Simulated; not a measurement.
# AlSi2H5S at 11 levels of theory: results, times and hardware

AlSi2H5S (SMILES [SiH3][SiH]1[AlH][S]1) has 9 atoms, and is taken here as neutral and with spin multiplicity 1. A run at the CCSD(T)/def2-TZVPP level (238 basis functions) took 98 s, on 2 threads of an Arm Neoverse V1. Every run below took under five minutes.

Neighbour distances include: Si–S 2.22 Å, Al–S 2.17 Å, Si–Si 2.33 Å, Al–Si 2.32 Å. Single points, run with an electronic-structure code. Each run used 2 threads of an Arm Neoverse V1.

| Method | Basis | Energy (hartree) | Correlation energy (hartree) | HOMO–LUMO gap (eV) | Dipole (D) | Wall time | Notes |
| --- | --- | --- | --- | --- | --- | --- | --- |
| BLYP-D4 | def2-TZVPP (238 functions) | −1222.68516 | – | 3.08 | – | 3.7 s |  |
| revPBE-D4 | def2-TZVPP (238 functions) | −1222.46056 | – | 3.13 | – | 3.5 s |  |
| B97M-V | def2-TZVPP (238 functions) | −1222.38260 | – | 3.42 | – | 17 s |  |
| r²SCAN-D4 | def2-TZVPP (238 functions) | −1222.57701 | – | 3.50 | 1.81 | 9.5 s | also forces |
| HSE06-D4 | def2-TZVPP (238 functions) | −1222.16458 | – | 4.01 | – | 6.5 s |  |
| PBE0-D4 | def2-TZVPP (238 functions) | −1222.19186 | – | 4.76 | – | 6.0 s |  |
| r²SCANh-D4 | def2-TZVPP (238 functions) | −1222.57005 | – | 4.10 | – | 10 s |  |
| B2PLYP | def2-TZVPP (238 functions) | −1222.18819 | – | – | – | 9.5 s | 20 frozen orbitals |
| MP2 | def2-QZVPP (430 functions) | −1220.85965 | −0.53049 | – | – | 29 s | 20 frozen orbitals |
| RPA@PBE | def2-TZVPP (238 functions) | −1221.15535 | −0.92329 | – | – | 7.5 s | 20 frozen orbitals |
| CCSD(T) | def2-TZVPP (238 functions) | −1220.87011 | −0.57618 | – | – | 98 s | 20 frozen orbitals |

With matching settings and hardware, B2PLYP/def2-TZVPP took about 2.6 times as long as BLYP-D4/def2-TZVPP, RPA@PBE/def2-TZVPP about 2.0 times and CCSD(T)/def2-TZVPP about 26 times. No ratio to BLYP-D4/def2-TZVPP is drawn for r²SCAN-D4/def2-TZVPP or MP2/def2-QZVPP, since the runs differ in settings.

The CCSD(T)/def2-TZVPP run was launched with `dft run in.yaml --threads 2 --pin off --events-out ev --progress --plain --max-ram 4352MiB`.

Times are wall-clock times, each measured once on a host shared with other jobs, which makes it rough. The times of the program are those of a development build of December 2026. Unless noted, its times include a search for a lower state from other starts. Results belong to these settings; their convergence is not shown here.
